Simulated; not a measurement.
# Timings for LiAlSi3H8: MP2 and CCSD(T)

LiAlSi3H8 has 13 atoms, and is taken here as neutral and with spin multiplicity 1. A run at the CCSD(T)/def2-SVP level (121 basis functions) took 8.1 s, on 2 threads of an Intel Xeon at 2.7 GHz. Every run below took under a minute.

Neighbour distances include: Si–Si 2.36 to 2.38 Å, Al–Si 2.47 Å, Li–Si 2.47 Å, Si–H 1.50 to 1.56 Å. Single points, computed with an electronic-structure code. Each one ran with 2 threads of an Intel Xeon at 2.7 GHz.
- MP2 (def2-TZVPP, 299 functions; 20 frozen orbitals): 14 s; energy −1121.34359 hartree, correlation energy −0.50964 hartree
- CCSD(T) (def2-SVP, 121 functions; 20 frozen orbitals): 8.1 s; energy −1120.91706 hartree, correlation energy −0.47691 hartree

No ratio is drawn from the two times, since the runs differ in settings.

The CCSD(T)/def2-SVP run was launched with `dft run input.yaml --threads 2 --pin off --max-ram 4350MiB --events-out events.jsonl --progress --plain --runs-dir runs`.

Each time is the wall time of a single run on a shared host, where other jobs can slow it. The program was a development build of December 2026, and later builds may differ in speed. Unless noted, its times include a search for a lower state from other starts. Results belong to these settings; their convergence is not shown here.
